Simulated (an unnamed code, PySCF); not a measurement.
# C2H6O2Si at 10 levels of theory: results, times and hardware

C2H6O2Si (SMILES O=C(O)C[SiH3]) has 11 atoms, and is taken here as neutral and with spin multiplicity 1. A run at the CCSD(T)/def2-TZVPP level (250 basis functions) needed 80 s in the unnamed code, on 4 threads of an Intel Xeon Platinum 8581C (Emerald Rapids).

Neighbour distances include: Si–C 1.89 Å, C–O 1.20 to 1.34 Å, C–C 1.50 Å, Si–H 1.48 to 1.49 Å. Single points, run with the unnamed code. Each one ran with 4 threads of an Intel Xeon Platinum 8581C (Emerald Rapids).

| Method | Basis | Energy (hartree) | Correlation energy (hartree) | HOMO–LUMO gap (eV) | Dipole (D) | Wall time | Notes |
| --- | --- | --- | --- | --- | --- | --- | --- |
| PBE-D4 | def2-TZVPP (250 functions) | −519.47995 | – | 5.49 | 1.87 | 1.7 s | also forces |
| r²SCAN-D4 | def2-TZVPP (250 functions) | −519.74173 | – | 6.11 | 1.92 | 2.8 s | also forces |
| B3LYP-D4 | def2-TZVPP (250 functions) | −519.92545 | – | 7.78 | 1.87 | 3.1 s | also forces |
| PBE0-D4 | def2-TZVPP (250 functions) | −519.51456 | – | 8.32 | – | 1.9 s |  |
| ωB97X-V | def2-TZVPP (250 functions) | −519.76904 | – | 13.19 | – | 4.4 s |  |
| B2PLYP | def2-TZVPP (250 functions) | −519.59720 | – | – | – | 3.6 s | 9 frozen orbitals |
| MP2 | def2-QZVPP (478 functions) | −519.02630 | −0.98909 | – | – | 17 s | 9 frozen orbitals |
| CCSD(T) | def2-TZVPP (250 functions) | −519.01159 | −0.99372 | – | – | 80 s | 9 frozen orbitals |

On like hardware and at like settings, r²SCAN-D4/def2-TZVPP took about 1.7 times as long as PBE-D4/def2-TZVPP, and B3LYP-D4/def2-TZVPP about 1.8 times. No ratio to PBE-D4/def2-TZVPP is drawn for the other higher levels, since the runs differ in settings.

Another geometry was used too. Neighbour distances include: Si–C 1.90 Å, C–O 1.20 to 1.34 Å, C–C 1.50 Å, Si–H 1.49 Å. NMR calculations, run with PySCF 2.14.0 (with in-house routines). Settings: pcSseg-2 (271 functions); density fitting. Each one ran with 1 thread of an Arm Neoverse V1.

| Method | Mean C shielding (ppm) | Mean H shielding (ppm) | HOMO–LUMO gap (eV) |
| --- | --- | --- | --- |
| PBE | 82.0 | 27.46 | 5.36 |
| PBE0 | 85.1 | 27.58 | 8.07 |

The CCSD(T)/def2-TZVPP run was launched with `dft run in.yaml --threads 4 --pin off --events-out ev --progress --plain --max-ram 10444MiB`.

Times are wall-clock times, each measured once on a host shared with other jobs, which makes it rough. The times of the unnamed code are those of a development build of December 2026. Unless noted, its times include a search for a lower state from other starts. Results belong to these settings; their convergence is not shown here.
